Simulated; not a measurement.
Timings for Cd36NS35: PBE, HSE06 and more

The system is a supercell of composition Cd36NS35 with a charge of +1 per cell. A run at the HSE06 level (72 atoms, 1×1×1 shifted k mesh) needed 2.9 min, on one NVIDIA H100 GPU and 4 threads of an AMD EPYC 7R13 (Zen 3), building on an earlier run.

Cell: 72 atoms, edges of 12.492, 12.492 and 13.535 Å, angles of 90°, 90° and 120°, 25.40 Å³ per atom. Single points with forces, computed with an electronic-structure code. Settings: a 1×1×1 shifted k mesh; spin-polarised; total moment held. Each run used one NVIDIA H100 GPU and 4 threads of an AMD EPYC 7R13 (Zen 3).

Method  Basis                         Gap (eV)  Largest force (eV/Å)  Net moment (μB)  Wall time  Notes
PBE     PAW (an earlier set), 420 eV  0.08      0.006                 2.00             4.4 s      started from an earlier run
r²SCAN  PAW (an earlier set), 500 eV  0.11      0.216                 2.00             6.3 s
HSE06   PAW (an earlier set), 420 eV  0.22      0.781                 2.00             2.9 min    started from an earlier run; also populations, field gradients and analysis of states

No ratio to PBE is drawn for r²SCAN or HSE06, since the runs differ in settings. From PBE to HSE06 the gap goes from 0.08 to 0.22 eV. At one k point in this cell, the results of HSE06 may be off.

Each time is the wall time of a single run on a shared host, where other jobs can slow it. Other jobs may have used the GPU too. The times of the program are those of a development build of December 2026. With spin, its times can include a search for a lower state. Gaps lie between the cell's highest filled and lowest empty level on the k mesh. Results belong to these settings; their convergence is not shown here.
